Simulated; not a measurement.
# What PBE and r²SCAN cost for GdRh5

The system is a crystal of composition GdRh5. A relaxation of cell and atoms at the r²SCAN level (6 atoms, 9×9×8 k mesh) took 95 s, on 8 threads of an Intel Xeon 6975P-C (Granite Rapids). Every run below took under five minutes.

Starting cell: 6 atoms, space group P6/mmm, edges of 5.314, 5.314 and 4.113 Å, angles of 90°, 90° and 120°, 16.77 Å³ per atom. Relaxations of cell and atoms, run with an electronic-structure code. Further output: populations. Settings: a 9×9×8 k mesh; spin-polarised.
- PBE (plane waves to 420 eV with PAW): 38 s on 8 threads of an Arm Neoverse V2; relaxed volume 17.12 Å³/atom, no gap, net moment 6.88 μB
- PBEsol (plane waves to 420 eV with PAW; also fields on a grid): 29 s on 8 threads of an Intel Xeon 6975P-C (Granite Rapids); relaxed volume 16.42 Å³/atom, no gap, net moment 6.92 μB
- r²SCAN (plane waves to 500 eV with PAW; also fields on a grid): 95 s on 8 threads of an Intel Xeon 6975P-C (Granite Rapids); relaxed volume 16.74 Å³/atom, no gap, net moment 6.41 μB

No ratio to PBE is drawn for r²SCAN, since the runs differ in hardware and settings.

The r²SCAN run was launched with `dft run input.yaml --threads 8 --pin off --max-ram 14336MiB --backend cpu --events-out ev --progress --plain --runs-dir out`.

Each time is the wall time of a single run on a host shared with other jobs, which makes it rough. The program was a development build of December 2026, and later builds may differ in speed. Some runs may not have reached the lowest state. The results hold for the settings shown, and need not be converged.
